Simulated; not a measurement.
# What LDA and CCSD(T) cost for C2H4GaNS

C2H4GaNS (SMILES SC1N=[C]1[GaH2]) has 9 atoms, and is taken here as neutral and with spin multiplicity 1. A run at the CCSD(T)/def2-TZVPP level (239 basis functions) needed 39 s, on 4 threads of an Intel Xeon 6975P-C (Granite Rapids). Every run below took under a minute.

Neighbour distances include: Ga–C 2.00 Å, C–S 1.81 Å, C–N 1.26 to 1.49 Å, C–C 1.46 Å. Single points, run with an electronic-structure code. Each run used 4 threads of an Intel Xeon 6975P-C (Granite Rapids).

| Method | Basis | Energy (hartree) | Correlation energy (hartree) | HOMO–LUMO gap (eV) | Dipole (D) | Wall time | Notes |
| --- | --- | --- | --- | --- | --- | --- | --- |
| LDA | def2-TZVPP (239 functions) | −2450.81376 | – | 2.92 | – | 0.80 s |  |
| revPBE-D4 | def2-TZVPP (239 functions) | −2456.15574 | – | 3.04 | – | 1.1 s |  |
| B97M-V | def2-TZVPP (239 functions) | −2455.90209 | – | 3.51 | – | 4.0 s |  |
| r²SCAN-D4 | def2-TZVPP (239 functions) | −2456.26217 | – | 3.37 | 1.23 | 2.5 s | also forces |
| HSE06-D4 | def2-TZVPP (239 functions) | −2455.81524 | – | 4.37 | – | 2.0 s |  |
| LC-ωPBE | def2-TZVPP (239 functions) | −2455.91313 | – | 10.02 | – | 1.6 s |  |
| PBE0-D4 | def2-TZVPP (239 functions) | −2455.83080 | – | 5.14 | – | 1.8 s |  |
| PBE-QIDH | def2-TZVPP (239 functions) | −2455.37583 | – | – | – | 3.5 s | 17 frozen orbitals |
| MP2 | def2-QZVPP (450 functions) | −2454.51700 | −1.22144 | – | – | 16 s | 17 frozen orbitals |
| RPA@PBE | def2-TZVPP (239 functions) | −2454.63787 | −1.47637 | – | – | 2.8 s | 17 frozen orbitals |
| CCSD(T) | def2-TZVPP (239 functions) | −2454.23577 | −0.99775 | – | – | 39 s | 17 frozen orbitals |

On like hardware and at like settings, PBE-QIDH/def2-TZVPP took about 3.0 times as long as revPBE-D4/def2-TZVPP, RPA@PBE/def2-TZVPP about 2.4 times and CCSD(T)/def2-TZVPP about 33 times. No ratio to revPBE-D4/def2-TZVPP is drawn for r²SCAN-D4/def2-TZVPP or MP2/def2-QZVPP, since the runs differ in settings.

The CCSD(T)/def2-TZVPP run was launched with `dft run in.yaml --threads 4 --pin off --events-out ev --progress --plain --max-ram 10444MiB`.

Times are wall-clock times, each measured once on a host shared with other jobs, which makes it rough. The program was a development build of December 2026, and later builds may differ in speed. Unless noted, its times include a search for a lower state from other starts. Results belong to these settings; their convergence is not shown here.
